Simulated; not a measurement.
# How long does CCSD(T) take for CH6BN2P?

CH6BN2P has 11 atoms, and is taken here as neutral and with spin multiplicity 1. A run at the CCSD(T)/def2-TZVPP level (250 basis functions) finished in 84 s, on 4 threads of an AMD EPYC 7B13 (Zen 3). Every run below took under five minutes.

Neighbour distances include: P–N 1.73 Å, B–P 2.25 Å, C–N 1.43 Å, B–N 1.42 to 1.44 Å. Single points, computed with an electronic-structure code. Hardware for each run: 4 threads of an AMD EPYC 7B13 (Zen 3).

| Method | Basis | Energy (hartree) | Correlation energy (hartree) | HOMO–LUMO gap (eV) | Dipole (D) | Wall time | Notes |
| --- | --- | --- | --- | --- | --- | --- | --- |
| LDA | def2-TZVPP (250 functions) | −514.73703 | – | 4.09 | – | 1.1 s |  |
| revPBE-D4 | def2-TZVPP (250 functions) | −517.45867 | – | 4.26 | – | 1.8 s |  |
| B97M-V | def2-TZVPP (250 functions) | −517.45511 | – | 4.73 | – | 6.5 s |  |
| r²SCAN-D4 | def2-TZVPP (250 functions) | −517.42141 | – | 4.68 | 0.40 | 3.6 s | also forces |
| CAM-B3LYP-D4 | def2-TZVPP (250 functions) | −517.47835 | – | 8.67 | – | 2.5 s |  |
| HSE06-D4 | def2-TZVPP (250 functions) | −517.20085 | – | 5.53 | – | 2.5 s |  |
| PBE0-D4 | def2-TZVPP (250 functions) | −517.21805 | – | 6.30 | – | 2.1 s |  |
| PBE-QIDH | def2-TZVPP (250 functions) | −517.09902 | – | – | – | 4.4 s | 9 frozen orbitals |
| MP2 | def2-QZVPP (478 functions) | −516.72001 | −0.88865 | – | – | 17 s | 9 frozen orbitals |
| RPA@PBE | def2-TZVPP (250 functions) | −517.12668 | −1.37302 | – | – | 4.1 s | 9 frozen orbitals |
| CCSD(T) | def2-TZVPP (250 functions) | −516.72117 | −0.90868 | – | – | 84 s | 9 frozen orbitals |
| CCSDT | 6-31G (61 functions) | −516.03022 | −0.46726 | – | – | 45 s | 9 frozen orbitals; density fitting |

On like hardware and at like settings, PBE-QIDH/def2-TZVPP took about 4.2 times as long as LDA/def2-TZVPP, RPA@PBE/def2-TZVPP about 3.9 times and CCSD(T)/def2-TZVPP about 80 times. No ratio to LDA/def2-TZVPP is drawn for r²SCAN-D4/def2-TZVPP, MP2/def2-QZVPP or CCSDT/6-31G, since the runs differ in settings.

The CCSD(T)/def2-TZVPP run was launched with `dft run in.yaml --threads 4 --pin off --events-out ev --progress --plain --max-ram 10444MiB`.

Each time is the wall time of a single run on a shared host, where other jobs can slow it. The program was a development build of December 2026, and later builds may differ in speed. Unless noted, its times include a search for a lower state from other starts. The results hold for the settings shown, and need not be converged.
